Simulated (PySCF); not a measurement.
# C6H8O at 2 levels of theory: results, times and hardware

C6H8O (SMILES C=CC(C=C)C=O) has 15 atoms, and is taken here as neutral and with spin multiplicity 1. An NMR calculation at the PBE0/pcSseg-1 level (159 basis functions) finished in 18 s in PySCF, on 1 thread of an Arm Neoverse V1. Every run below took under a minute.

Neighbour distances: C–O 1.20 Å, C–C 1.32 to 1.52 Å, C–H 1.08 to 1.11 Å. NMR calculations, computed with PySCF 2.14.0 (with in-house routines). Settings: density fitting. Each one ran with 1 thread of an Arm Neoverse V1.
- HSE06 (6-31G, 79 functions; also field gradients): 28 s; mean C shielding 74.2 ppm, mean H shielding 26.72 ppm, HOMO–LUMO gap 5.43 eV
- PBE0 (pcSseg-1, 159 functions; continuum solvent, chloroform): 18 s; mean C shielding 50.3 ppm, mean H shielding 25.55 ppm, HOMO–LUMO gap 6.26 eV

No ratio is drawn from the two times, since the runs differ in settings.

Each time is the wall time of a single run on a host shared with other jobs, which makes it rough. The results hold for the settings shown, and need not be converged.
